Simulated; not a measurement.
# The cost of calculations on AsH2F

AsH2F has 4 atoms, and is taken here as neutral and with spin multiplicity 5, which need not be its ground state. A run at the CCSDT(Q)/cc-pVDZ level (51 basis functions) took 32 s, on 1 thread of an Arm Neoverse V2. Every run below took under a minute.

Neighbour distances: As–F 1.75 Å, As–H 1.62 Å. Single points, computed with an electronic-structure code. Settings: cc-pVDZ (51 functions). Hardware for each run: 1 thread of an Arm Neoverse V2.

| Method | Energy (hartree) | Correlation energy (hartree) | Dipole (D) | Wall time | Notes |
| --- | --- | --- | --- | --- | --- |
| PBE | −2336.10437 | – | – | 2.8 s | unrestricted |
| r²SCAN | −2336.48517 | – | 0.06 | 3.2 s | unrestricted; also forces |
| HF | −2334.42575 | – | – | 1.7 s | unrestricted |
| B3LYP | −2336.56853 | – | – | 1.7 s | unrestricted |
| HSE06 | −2336.15955 | – | – | 2.0 s | unrestricted |
| ωB97X-V | −2336.26432 | – | – | 6.0 s | unrestricted |
| B2PLYP | −2336.02037 | – | – | 2.9 s | 15 frozen orbitals; unrestricted |
| MP2 | −2334.67234 | −0.26225 | – | 5.5 s | 15 frozen orbitals; restricted open-shell |
| RPA@PBE | −2334.86596 | −0.48660 | – | 3.2 s | 15 frozen orbitals; unrestricted |
| SC-NEVPT2(8,6) | −2334.67646 | – | – | 6.0 s | frozen core; restricted open-shell; density fitting; also forces |
| CCSD | −2354.20445 | −0.29202 | – | 10 s | 15 frozen orbitals; unrestricted; scalar-relativistic; also forces |
| CCSDT(Q) | −2334.72863 | −0.30286 | – | 32 s | 15 frozen orbitals; unrestricted |

No ratio to PBE is drawn for the higher levels, because of different settings or searches for a lower state. The T1 diagnostic reaches 0.083, so coupled cluster is less dependable here than usual.

The CCSDT(Q) run was launched with `dft run in.yaml --threads 1 --pin off --events-out ev --progress --plain --max-ram 2393MiB`.

Each time is the wall time of a single run on a shared host, where other jobs can slow it. The times of the program are those of a development build of December 2026. Unless noted, its times include a search for a lower state from other starts. Results belong to these settings; their convergence is not shown here.
